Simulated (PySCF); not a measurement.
# C4H4NP: results and run times by method

C4H4NP (SMILES c1cpccn1) has 10 atoms, and is taken here as neutral and with spin multiplicity 1. An NMR calculation at the PBE0/pcSseg-1 level (129 basis functions) needed 11 s in PySCF, on 1 thread of an Arm Neoverse V1.

Neighbour distances: C–P 1.74 Å, C–N 1.32 Å, C–C 1.38 Å, C–H 1.08 to 1.09 Å. NMR calculations, computed with PySCF 2.14.0 (with in-house routines). Settings: density fitting. Hardware for each run: 1 thread of an Arm Neoverse V1.
- BHandHLYP (def2-TZVP, 216 functions): 19 s; mean C shielding 28.8 ppm, mean H shielding 22.94 ppm, HOMO–LUMO gap 7.65 eV
- PBE0 (pcSseg-1, 129 functions; also field gradients): 11 s; mean C shielding 29.9 ppm, mean H shielding 22.53 ppm, HOMO–LUMO gap 5.34 eV

No cost ratio is given, since the runs differ in settings.

Each time is the wall time of a single run on a host shared with other jobs, which makes it rough. Results belong to these settings; their convergence is not shown here.
